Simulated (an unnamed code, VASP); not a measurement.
# BeSnSb2 at 4 levels of theory: results, times and hardware

The system is a crystal of composition BeSnSb2. A run at the HSE06 level (8 atoms, 4×4×2 k mesh) finished in 2.9 min in the unnamed code, on one NVIDIA H100 GPU and 2 threads of an AMD EPYC 7R13 (Zen 3).

Cell: 8 atoms, space group P-4m2, edges of 4.367, 4.367 and 12.096 Å, angles of 90°, 28.84 Å³ per atom. Single points with forces, stress and bands on a path, run with the unnamed code. Settings: no spin polarisation.
- PBE (plane waves to 420 eV with PAW; 6×6×2 mesh): 38 s on 2 threads of an AMD EPYC 7R13 (Zen 3); no gap, pressure 1.0 GPa, largest force 0.251 eV/Å
- r²SCAN (plane waves to 500 eV with PAW; 6×6×2 mesh): 32 s on 2 threads of an AMD EPYC 7R13 (Zen 3); no gap, pressure 0.0 GPa, largest force 0.001 eV/Å
- HSE06 (plane waves to 420 eV with PAW; 4×4×2 mesh): 2.9 min on one NVIDIA H100 GPU and 2 threads of an AMD EPYC 7R13 (Zen 3); gap 0.23 eV, pressure −0.6 GPa, largest force 0.144 eV/Å

No ratio to PBE is drawn for r²SCAN or HSE06, since the runs differ in hardware or settings.

Starting cell: 4 atoms, space group P-4m2, edges of 4.295, 4.295 and 6.027 Å, angles of 90°, 27.80 Å³ per atom. Relaxation of cell and atoms, run with VASP 6.6.1. Settings: plane waves to 660 eV with PAW (Be, Sb, Sn_d); a 6×6×4 k mesh; no spin polarisation; r²SCAN+rVV10 with 1 MPI rank on an AMD EPYC (Zen 5). Result: relaxed volume 28.17 Å³/atom, no gap.

r²SCAN+rVV10 includes a first relaxation with PBE.

Each step of the r²SCAN+rVV10 run was launched with `mpirun -np 1 vasp_std > vasp.out`.

Times are wall-clock times, each measured once on a shared host, where other jobs can slow it. Other jobs may have used the GPU too. The times of the unnamed code are those of a development build of December 2026. Gaps are read on the k mesh, which can miss the band edges. The results hold for the settings shown, and need not be converged.
